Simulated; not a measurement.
# How long does CCSD(T) take for C4H2FO2?

C4H2FO2 (SMILES [O-]c1cc(F)co1) has 9 atoms, and is taken here with a charge of −1 and with spin multiplicity 1. A run at the CCSD(T)/def2-SVPD level (165 basis functions) needed 44 s, on 4 threads of an Arm Neoverse V2.

Neighbour distances: C–F 1.35 Å, C–O 1.24 to 1.41 Å, C–C 1.36 to 1.41 Å, C–H 1.08 to 1.09 Å. Single points, run with an electronic-structure code. Each one ran with 4 threads of an Arm Neoverse V2.
- MP2 (def2-TZVPPD, 302 functions; 7 frozen orbitals): 6.3 s; energy −403.29795 hartree, correlation energy −1.35298 hartree
- CCSD(T) (def2-SVPD, 165 functions; 7 frozen orbitals): 44 s; energy −402.66763 hartree, correlation energy −1.17875 hartree

No cost ratio is given, since the runs differ in settings.

Another geometry was used too. Neighbour distances: C–F 1.37 Å, C–O 1.24 to 1.40 Å, C–C 1.36 to 1.40 Å, C–H 1.07 Å. Single point, run with an electronic-structure code. Settings: def2-SVPD (165 functions); no search from other starts. r²SCAN-D4 took 1.8 s on 4 threads of an Arm Neoverse V2. Result: energy −403.45772 hartree.

The CCSD(T)/def2-SVPD run was launched with `dft run input.yaml --threads 4 --pin off --max-ram 7830MiB --events-out events.jsonl --progress --plain --runs-dir runs`.

Each time is the wall time of a single run on a shared host, where other jobs can slow it. The program was a development build of December 2026, and later builds may differ in speed. Unless noted, its times include a search for a lower state from other starts. The results hold for the settings shown, and need not be converged.
